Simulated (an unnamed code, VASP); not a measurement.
What r²SCAN cost for Rh2CdS4

The system is a crystal of composition Rh2CdS4. A relaxation of cell and atoms at the r²SCAN+rVV10 level (7 atoms, 6×6×6 k mesh) took 52 s in the unnamed code, on 4 threads of an Arm Neoverse V2.

Starting cell: 7 atoms, space group I-4, edges of 5.953 Å, angles of 124.3°, 124.3° and 82.8°, 19.76 Å³ per atom. Relaxation of cell and atoms, computed with the unnamed code. Settings: plane waves to 500 eV with PAW; a 6×6×6 k mesh; no spin polarisation. r²SCAN+rVV10 took 52 s on 4 threads of an Arm Neoverse V2. Result: relaxed volume 20.58 Å³/atom, no gap.

The cell is the same as at the start above. Single point with forces, stress and fields on a grid, computed with VASP 6.6.1. Settings: plane waves to 500 eV with PAW (Cd, Rh_pv, S); a 6×6×6 k mesh; no spin polarisation; PBEsol. Result: no gap, pressure 0.1 GPa, largest force 0.036 eV/Å.

The r²SCAN+rVV10 run was launched with:
    dft run input.yaml --threads 4 --pin off --max-ram 4608MiB --backend cpu --events-out ev --progress --plain --runs-dir out

Each time is the wall time of a single run on a shared host, where other jobs can slow it. The times of the unnamed code are those of a development build of December 2026. Results belong to these settings; their convergence is not shown here.
